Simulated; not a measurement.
# Timings for BSiH4Br: LDA, CCSD(T) and more

BSiH4Br (SMILES B[SiH2]Br) has 7 atoms, and is taken here as neutral and with spin multiplicity 1. A run at the CCSD(T)/def2-TZVPP level (177 basis functions) took 51 s, on 2 threads of an Arm Neoverse V2. Every run below took under a minute.

Neighbour distances: Si–Br 2.23 Å, B–Si 2.00 Å, Si–H 1.49 Å, B–H 1.19 to 1.20 Å. Single points, computed with an electronic-structure code. Hardware for each run: 2 threads of an Arm Neoverse V2.

| Method | Basis | Energy (hartree) | Correlation energy (hartree) | HOMO–LUMO gap (eV) | Dipole (D) | Wall time | Notes |
| --- | --- | --- | --- | --- | --- | --- | --- |
| LDA | def2-TZVPP (177 functions) | −2885.86770 | – | 2.83 | – | 1.2 s |  |
| BLYP-D4 | def2-TZVPP (177 functions) | −2890.92914 | – | 3.03 | – | 2.0 s |  |
| B97M-V | def2-TZVPP (177 functions) | −2890.39350 | – | 3.60 | – | 11 s |  |
| r²SCAN-D4 | def2-TZVPP (177 functions) | −2890.85704 | – | 3.64 | 1.63 | 4.9 s | also forces |
| HSE06-D4 | def2-TZVPP (177 functions) | −2890.45755 | – | 4.46 | – | 3.2 s |  |
| PBE0-D4 | def2-TZVPP (177 functions) | −2890.46239 | – | 5.24 | – | 3.0 s |  |
| r²SCANh-D4 | def2-TZVPP (177 functions) | −2890.85551 | – | 4.43 | – | 5.0 s |  |
| PBE-QIDH | def2-TZVPP (177 functions) | −2890.06059 | – | – | – | 5.5 s | 15 frozen orbitals |
| MP2 | def2-QZVPP (336 functions) | −2889.28376 | −0.83040 | – | – | 17 s | 15 frozen orbitals |
| RPA@PBE | def2-TZVPP (177 functions) | −2889.20696 | −0.85433 | – | – | 4.0 s | 15 frozen orbitals |
| CCSD(T) | def2-TZVPP (177 functions) | −2888.94815 | −0.55440 | – | – | 51 s | 15 frozen orbitals |

At the same numerical settings on the same kind of machine, PBE-QIDH/def2-TZVPP took about 4.6 times as long as LDA/def2-TZVPP, RPA@PBE/def2-TZVPP about 3.3 times and CCSD(T)/def2-TZVPP about 43 times. No ratio to LDA/def2-TZVPP is drawn for r²SCAN-D4/def2-TZVPP or MP2/def2-QZVPP, since the runs differ in settings.

The CCSD(T)/def2-TZVPP run was launched with `dft run in.yaml --threads 2 --pin off --events-out ev --progress --plain --max-ram 4352MiB`.

Times are wall-clock times, each measured once on a shared host, where other jobs can slow it. The times of the program are those of a development build of December 2026. Unless noted, its times include a search for a lower state from other starts. The results hold for the settings shown, and need not be converged.
